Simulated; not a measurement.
# In36Se35 at 3 levels of theory: results, times and hardware

The system is a supercell of composition In36Se35 with a charge of −1 per cell. A run at the HSE06 level (71 atoms, 1×1×1 shifted k mesh) finished in 2.8 min, on one NVIDIA H100 GPU and 4 threads of an AMD EPYC 7R13 (Zen 3), building on an earlier run. Every run below took under five minutes.

Cell: 71 atoms, edges of 11.921, 11.921 and 16.895 Å, angles of 76.4°, 76.4° and 60°, 28.18 Å³ per atom. Single points with forces, computed with an electronic-structure code. Settings: spin-polarised; total moment held. Each run used one NVIDIA H100 GPU and 4 threads of an AMD EPYC 7R13 (Zen 3).

| Method | Basis | k mesh | Gap (eV) | Largest force (eV/Å) | Net moment (μB) | Wall time | Notes |
| --- | --- | --- | --- | --- | --- | --- | --- |
| PBEsol | PAW (an earlier set), 420 eV | 2×2×2 shifted | 0.10 | 0.094 | 1.00 | 56 s | started from an earlier run; also populations, field gradients and analysis of states |
| r²SCAN | PAW (an earlier set), 500 eV | 2×2×2 shifted | 0.36 | 0.205 | 1.00 | 24 s |  |
| HSE06 | PAW (an earlier set), 420 eV | 1×1×1 shifted | – | 0.223 | – | 2.8 min | started from an earlier run; also populations, field gradients and analysis of states |

No ratio to PBEsol is drawn for r²SCAN or HSE06, since the runs differ in settings. At one k point in this cell, the results of HSE06 may be off.

Each time is the wall time of a single run on a shared host, where other jobs can slow it. Other jobs may have used the GPU too. The times of the program are those of a development build of December 2026. With spin, its times can include a search for a lower state. Gaps lie between the cell's highest filled and lowest empty level on the k mesh. The results hold for the settings shown, and need not be converged.
